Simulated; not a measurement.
# Timings for LaPt3: PBE, r²SCAN and more

The system is a crystal of composition LaPt3. A relaxation of cell and atoms at the r²SCAN level (4 atoms, 6×6×6 k mesh) needed 7.4 s, on 8 threads of an Intel Xeon Platinum 8259CL (Cascade Lake).

Starting cell: 4 atoms, space group Pm-3m, edges of 4.088 Å, angles of 90°, 17.08 Å³ per atom. Relaxations of cell and atoms, computed with an electronic-structure code. Settings: a 6×6×6 k mesh; no spin polarisation.
- PBE (plane waves to 420 eV with PAW): 2.0 s on 8 threads of an Intel Xeon 6975P-C (Granite Rapids); relaxed volume 18.96 Å³/atom, no gap
- PBEsol (plane waves to 420 eV with PAW): 1.9 s on 8 threads of an Intel Xeon 6975P-C (Granite Rapids); relaxed volume 18.09 Å³/atom, no gap
- r²SCAN (plane waves to 500 eV with PAW): 7.4 s on 8 threads of an Intel Xeon Platinum 8259CL (Cascade Lake); relaxed volume 18.69 Å³/atom, no gap

No ratio to PBE is drawn for r²SCAN, since the runs differ in hardware and settings.

The r²SCAN run was launched with `dft run input.yaml --threads 8 --pin off --max-ram 14336MiB --backend cpu --events-out ev --progress --plain --runs-dir out`.

Times are wall-clock times, each measured once on a host shared with other jobs, which makes it rough. The times of the program are those of a development build of December 2026. The results hold for the settings shown, and need not be converged.
